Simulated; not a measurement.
# InSnSiNH4 at 2 levels of theory: results, times and hardware

InSnSiNH4 has 8 atoms, and is taken here as neutral and with spin multiplicity 1. A run at the r²SCAN-D4/def2-SVP level (104 basis functions) took 2.1 s, on 2 threads of an Arm Neoverse V1.

Neighbour distances include: Sn–Si 2.59 Å, In–N 2.30 Å, Si–N 1.67 Å, Sn–H 1.80 to 1.93 Å. Single points, run with an electronic-structure code. Each one ran with 2 threads of an Arm Neoverse V1.

| Method | Basis | Energy (hartree) | Wall time | Notes |
| --- | --- | --- | --- | --- |
| r²SCAN-D4 | def2-SVP (104 functions) | −751.05062 | 2.1 s | no search from other starts; core potential |
| HF | STO-3G (72 functions) | −11987.76104 | 1.0 s |  |

No cost ratio is given, since the runs differ in settings.

The r²SCAN-D4/def2-SVP run was launched with `dft run input.yaml --threads 2 --pin off --max-ram 4350MiB --events-out events.jsonl --progress --plain --runs-dir runs`.

Times are wall-clock times, each measured once on a shared host, where other jobs can slow it. The program was a development build of December 2026, and later builds may differ in speed. Unless noted, its times include a search for a lower state from other starts. The results hold for the settings shown, and need not be converged.
